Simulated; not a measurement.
# The cost of calculations on CH3OSi

CH3OSi has 6 atoms, and is taken here with a charge of +1 and with spin multiplicity 1. A run at the CCSD(T)/def2-TZVPP level (146 basis functions) finished in 9.0 s, on 2 threads of an Arm Neoverse V2. Every run below took under ten seconds.

Neighbour distances: Si–O 1.75 Å, C–O 1.23 Å, Si–H 1.51 Å, C–H 1.09 Å. Single points, computed with an electronic-structure code. Settings: def2-TZVPP (146 functions). Each one ran with 2 threads of an Arm Neoverse V2.

| Method | Energy (hartree) | Correlation energy (hartree) | HOMO–LUMO gap (eV) | Wall time | Notes |
| --- | --- | --- | --- | --- | --- |
| PBE-D4 | −404.05772 | – | – | 0.95 s |  |
| r²SCAN-D4 | −404.23908 | – | – | 1.9 s |  |
| B3LYP-D4 | −404.36460 | – | – | 1.2 s |  |
| PBE0-D4 | −404.07989 | – | 4.37 | 1.1 s |  |
| ωB97M-V | −404.27434 | – | – | 3.9 s |  |
| CCSD(T) | −403.67065 | −0.51860 | – | 9.0 s | 7 frozen orbitals |

At the same numerical settings on the same kind of machine, ωB97M-V took about 2.1 times as long as r²SCAN-D4, and CCSD(T) about 4.7 times.

The CCSD(T) run was launched with `dft run in.yaml --threads 2 --pin off --events-out ev --progress --plain --max-ram 4352MiB`.

Times are wall-clock times, each measured once on a host shared with other jobs, which makes it rough. The program was a development build of December 2026, and later builds may differ in speed. Unless noted, its times include a search for a lower state from other starts. The results hold for the settings shown, and need not be converged.
